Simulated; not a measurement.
# The cost of calculations on AlGeF

AlGeF has 3 atoms, and is taken here with a charge of +1 and with spin multiplicity 4, which need not be its ground state. A run at the CCSDT(Q)/cc-pVDZ level (59 basis functions) needed 65 s, on 1 thread of an Arm Neoverse N1. Every run below took under five minutes.

Neighbour distances: Al–Ge 2.41 Å, Al–F 1.65 Å. Single points, run with an electronic-structure code. Settings: cc-pVDZ (59 functions). Each run used 1 thread of an Arm Neoverse N1.

| Method | Energy (hartree) | Correlation energy (hartree) | Wall time | Notes |
| --- | --- | --- | --- | --- |
| LDA | −2414.06821 | – | 1.6 s | unrestricted |
| PBE | −2418.38529 | – | 3.1 s | unrestricted |
| r²SCAN | −2418.85128 | – | 11 s | unrestricted |
| HF | −2416.43770 | – | 2.8 s | unrestricted |
| B3LYP | −2418.98576 | – | 4.7 s | unrestricted |
| PBE0 | −2418.45713 | – | 4.7 s | unrestricted |
| ωB97M-V | −2418.77525 | – | 22 s | unrestricted |
| B2PLYP | −2418.32565 | – | 7.0 s | 20 frozen orbitals; unrestricted |
| MP2 | −2416.70728 | −0.27298 | 11 s | 20 frozen orbitals; restricted open-shell; also forces |
| RPA@PBE | −2416.84264 | −0.44637 | 5.5 s | 20 frozen orbitals; unrestricted |
| CCSD(T) | −2416.73114 | −0.29344 | 9.5 s | 20 frozen orbitals; unrestricted |
| CCSDT(Q) | −2416.73307 | −0.29537 | 65 s | 20 frozen orbitals; unrestricted |

No ratio to PBE is drawn for the higher levels, because of different settings or searches for a lower state. CCSDT(Q) lies 1.93 millihartree below CCSD(T).

The CCSDT(Q) run was launched with `dft run in.yaml --threads 1 --pin off --events-out ev --progress --plain --max-ram 2393MiB`.

Times are wall-clock times, each measured once on a host shared with other jobs, which makes it rough. The program was a development build of December 2026, and later builds may differ in speed. Unless noted, its times include a search for a lower state from other starts. Results belong to these settings; their convergence is not shown here.
